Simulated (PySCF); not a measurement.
# What PBE and CCSD(T) cost for SnNH2Cl3

SnNH2Cl3 has 7 atoms, and is taken here as neutral and with spin multiplicity 1. A run at the CCSD(T)/def2-SVP level (104 basis functions) finished in 95 s in PySCF, on 2 threads of an AMD EPYC 7R43 (Zen 3). Every run below took under five minutes.

Neighbour distances: Sn–Cl 2.29 to 2.31 Å, Sn–N 1.99 Å, N–H 1.01 Å. Single points, run with PySCF 2.14.0. Settings: density fitting; core potential. Each run used 2 threads of an AMD EPYC 7R43 (Zen 3).

| Method | Basis | Energy (hartree) | Correlation energy (hartree) | HOMO–LUMO gap (eV) | Dipole (D) | Wall time | Notes |
| --- | --- | --- | --- | --- | --- | --- | --- |
| PBE-D4 | def2-TZVPP (235 functions) | −1650.45254 | – | 3.83 | 2.53 | 28 s |  |
| SVWN5 | def2-TZVPP (235 functions) | −1645.85625 | – | 3.70 | 2.57 | 22 s |  |
| r²SCAN-D4 | def2-TZVPP (235 functions) | −1651.04224 | – | 4.37 | 2.60 | 39 s |  |
| B3LYP-D4 | def2-TZVPP (235 functions) | −1651.20410 | – | 5.64 | 2.54 | 20 s |  |
| PBE0-D4 | def2-TZVPP (235 functions) | −1650.57404 | – | 6.22 | 2.56 | 19 s |  |
| ωB97M-V | def2-TZVPP (235 functions) | −1650.94500 | – | 10.59 | 2.51 | 99 s |  |
| B2PLYP | def2-TZVPP (235 functions) | −1650.43673 | – | – | – | 20 s | 20 frozen orbitals |
| MP2 | def2-TZVPP (235 functions) | −1648.77872 | −1.09150 | – | – | 9.0 s | 20 frozen orbitals |
| CCSD(T) | def2-SVP (104 functions) | −1647.86090 | −0.73443 | – | – | 95 s | 20 frozen orbitals |

On like hardware and at like settings, ωB97M-V/def2-TZVPP took about 3.6 times as long as PBE-D4/def2-TZVPP, B2PLYP/def2-TZVPP about 0.74 times and MP2/def2-TZVPP about 0.33 times. A ratio under one can come from fewer iterations or a quieter host. No ratio to PBE-D4/def2-TZVPP is drawn for CCSD(T)/def2-SVP, since the runs differ in settings.

The CCSD(T)/def2-SVP run was launched with `python input.py`.

Each time is the wall time of a single run on a host shared with other jobs, which makes it rough. Results belong to these settings; their convergence is not shown here.
